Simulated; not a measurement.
# Timings for LiMo24S48: PBE, HSE06 and more

The system is a supercell of composition LiMo24S48 with a charge of −1 per cell. A run at the HSE06 level (73 atoms, 1×1×1 shifted k mesh) needed 62 s, on one NVIDIA H100 GPU and 4 threads of an AMD EPYC 7R13 (Zen 3), building on an earlier run. Every run below took under five minutes.

Cell: 73 atoms, edges of 10.816, 10.816 and 12.083 Å, angles of 90°, 90° and 120°, 16.77 Å³ per atom. Single points with forces, computed with an electronic-structure code. Settings: a 1×1×1 shifted k mesh; spin-polarised; total moment held. Hardware for each run: one NVIDIA H100 GPU and 4 threads of an AMD EPYC 7R13 (Zen 3).
- PBE (plane waves to 420 eV with PAW (an earlier set); started from an earlier run): 3.8 s; gap 0.04 eV, largest force 0.014 eV/Å, net moment 2.00 μB
- r²SCAN (plane waves to 500 eV with PAW (an earlier set)): 12 s; gap 0.07 eV, largest force 0.222 eV/Å, net moment 2.00 μB
- HSE06 (plane waves to 420 eV with PAW (an earlier set); started from an earlier run; also populations, field gradients and analysis of states): 62 s; largest force 0.567 eV/Å

No ratio to PBE is drawn for r²SCAN or HSE06, since the runs differ in settings. At one k point in this cell, the results of HSE06 may be off.

Times are wall-clock times, each measured once on a shared host, where other jobs can slow it. Other jobs may have used the GPU too. The times of the program are those of a development build of December 2026. With spin, its times can include a search for a lower state. Gaps lie between the cell's highest filled and lowest empty level on the k mesh. The results hold for the settings shown, and need not be converged.
